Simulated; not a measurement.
How long does r²SCAN take for CBF2S?

CBF2S has 5 atoms, and is taken here with a charge of −1 and with spin multiplicity 3, which need not be its ground state. A run at the r²SCAN-D4/def2-SVPD level (113 basis functions) took 3.3 s, on 2 threads of an Arm Neoverse V1. Every run below took under ten seconds.

Neighbour distances: C–S 1.78 Å, B–S 1.96 Å, B–F 1.33 Å, B–C 1.43 Å. No bond of normal length joins CBFS and F, which come within 2.38 Å. Single points, computed with an electronic-structure code. Settings: unrestricted. Hardware for each run: 2 threads of an Arm Neoverse V1.

Method     Basis                      Energy (hartree)  Wall time  Notes
r²SCAN-D4  def2-SVPD (113 functions)  −660.35125        3.3 s      no search from other starts
HF         STO-3G (29 functions)      −650.72381        0.66 s

No cost ratio is given, since the runs differ in settings.

The r²SCAN-D4/def2-SVPD run was launched with:
    dft run input.yaml --threads 2 --pin off --max-ram 4350MiB --events-out events.jsonl --progress --plain --runs-dir runs

Times are wall-clock times, each measured once on a host shared with other jobs, which makes it rough. The program was a development build of December 2026, and later builds may differ in speed. Unless noted, its times include a search for a lower state from other starts. Results belong to these settings; their convergence is not shown here.
